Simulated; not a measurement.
# What PBE and PBE0 cost for B16P16H36

B16P16H36 has 68 atoms, and is taken here with a charge of −1 and with spin multiplicity 2. A run at the PBE0-D4/def2-SVP level (692 basis functions) needed 9.6 s, on one NVIDIA H100 GPU and 4 threads of an AMD EPYC 7R13 (Zen 3).

Neighbour distances: B–P 1.95 to 2.00 Å, P–H 1.42 to 1.43 Å, B–H 1.21 to 1.22 Å. Single points, run with an electronic-structure code. Settings: def2-SVP (692 functions); unrestricted; no search from other starts; density fitting. Each run used one NVIDIA H100 GPU and 4 threads of an AMD EPYC 7R13 (Zen 3).

| Method | Energy (hartree) | Wall time | Notes |
| --- | --- | --- | --- |
| PBE-D4 | −5876.58793 | 6.5 s | started from an earlier run |
| PBE0-D4 | −5877.22909 | 9.6 s |  |

No cost ratio is given, since the runs differ in settings. The highest filled level lies above zero in at least one run, where the extra charge is then held only by the finite basis.

The PBE0-D4 run was launched with `dft run in.yaml --threads 4 --pin off --events-out ev --progress --plain --max-ram 46080MiB --backend cuda --devices 0, --max-vram 37GiB`.

Times are wall-clock times, each measured once on a shared host, where other jobs can slow it. Other jobs may have used the GPU too. The times of the program are those of a development build of December 2026. The results hold for the settings shown, and need not be converged.
